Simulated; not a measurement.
# Timings for Sr8ZrTi7O24: PBEsol and r²SCAN

The system is a periodic cell of composition Sr8ZrTi7O24. A run at the r²SCAN level (40 atoms, 1×1×1 shifted k mesh) needed 41 s, on 2 threads of an AMD EPYC 7R13 (Zen 3). Every run below took under five minutes.

Starting cell: 40 atoms, space group P1, edges of 7.840 Å, angles of 90°, 12.05 Å³ per atom. Relaxation of the atoms and part of the cell, run with an electronic-structure code. Further output: populations. Settings: plane waves to 420 eV with PAW; a 1×1×1 shifted k mesh; no spin polarisation; symmetry off. PBEsol took 71 s on one NVIDIA H100 GPU and 2 threads of an AMD EPYC 7R13 (Zen 3). Result: relaxed volume 12.06 Å³/atom, gap 3.01 eV.

Another cell: 40 atoms, space group R3, edges of 7.844 Å, angles of 90°, 12.06 Å³ per atom. Single point with forces, populations and analysis of states, run with an electronic-structure code. Settings: plane waves to 500 eV with PAW; a 1×1×1 shifted k mesh; no spin polarisation; symmetry off. r²SCAN took 41 s on 2 threads of an AMD EPYC 7R13 (Zen 3). Result: gap 3.41 eV, largest force 0.078 eV/Å.

The r²SCAN run was launched with `dft run in.yaml --threads 2 --pin off --max-ram 30400MiB --runs-dir r --events-out ev --progress --plain`.

Times are wall-clock times, each measured once on a host shared with other jobs, which makes it rough. Other jobs may have used the GPU too. The times of the program are those of a development build of December 2026. Gaps are read on the k mesh, which can miss the band edges. The 1×1×1 mesh is coarse, and a denser one would cost more. Results belong to these settings; their convergence is not shown here.
